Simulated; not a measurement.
# What PBE and r²SCAN cost for Zr7

The system is a slab of composition Zr7. A run at the r²SCAN level (7 atoms, 7×7×1 k mesh) finished in 23 s, on 4 threads of an Arm Neoverse V2. Every run below took under a minute.

Cell: 7 atoms, edges of 3.620, 3.620 and 25.860 Å, angles of 90°. Single points with forces and bands on a path, run with an electronic-structure code. Settings: a 7×7×1 k mesh; no spin polarisation. Each one ran with 4 threads of an Arm Neoverse V2.
- BLYP (plane waves to 420 eV with PAW; also fields on a grid): 13 s; no gap, largest force 0.509 eV/Å
- PBE (plane waves to 420 eV with PAW; also fields on a grid): 13 s; no gap, largest force 0.668 eV/Å
- r²SCAN (plane waves to 500 eV with PAW): 23 s; no gap, largest force 0.638 eV/Å

No ratio to PBE is drawn for r²SCAN, since the runs differ in settings. The forces show that the atoms are well away from equilibrium.

The r²SCAN run was launched with `dft run input.yaml --threads 4 --pin off --max-ram 11264MiB --backend cpu --events-out ev --progress --plain --runs-dir out`.

Each time is the wall time of a single run on a shared host, where other jobs can slow it. The times of the program are those of a development build of December 2026. The results hold for the settings shown, and need not be converged.
